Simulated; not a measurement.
# The cost of calculations on CH2GaOSn

CH2GaOSn (SMILES [CH2][Sn][O][Ga]) has 6 atoms, and is taken here as neutral and with spin multiplicity 2. A run at the CCSD(T)/def2-SVP level (96 basis functions) took 33 s, on 2 threads of an Intel Xeon Platinum 8259CL (Cascade Lake). Every run below took under a minute.

Neighbour distances: Sn–O 2.01 Å, Sn–C 2.19 Å, Ga–O 1.80 Å, C–H 1.10 Å. Single points, run with an electronic-structure code. Settings: unrestricted; core potential. Each one ran with 2 threads of an Intel Xeon Platinum 8259CL (Cascade Lake).

| Method | Basis | Energy (hartree) | Correlation energy (hartree) | Dipole (D) | Wall time | Notes |
| --- | --- | --- | --- | --- | --- | --- |
| PBE0 | def2-TZVPD (205 functions) | −2253.35387 | – | 0.76 | 17 s | also forces |
| MP2 | def2-TZVPP (188 functions) | −2251.44498 | −0.88775 | – | 19 s | 15 frozen orbitals |
| CCSD(T) | def2-SVP (96 functions) | −2250.78503 | −0.62653 | – | 33 s | 15 frozen orbitals |

No ratio to PBE0/def2-TZVPD is drawn for MP2/def2-TZVPP or CCSD(T)/def2-SVP, since the runs differ in settings.

Another geometry was used too. Neighbour distances: Sn–O 2.04 Å, Sn–C 2.20 Å, Ga–O 1.78 Å, C–H 1.09 Å. Single point, computed with an electronic-structure code. Settings: def2-SVP (96 functions); unrestricted; no search from other starts; core potential. r²SCAN-D4 took 3.9 s on 2 threads of an Intel Xeon Platinum 8259CL (Cascade Lake). Result: energy −2253.35073 hartree.

The CCSD(T)/def2-SVP run was launched with `dft run input.yaml --threads 2 --pin off --max-ram 4350MiB --events-out events.jsonl --progress --plain --runs-dir runs`.

Each time is the wall time of a single run on a host shared with other jobs, which makes it rough. The times of the program are those of a development build of December 2026. Unless noted, its times include a search for a lower state from other starts. The results hold for the settings shown, and need not be converged.
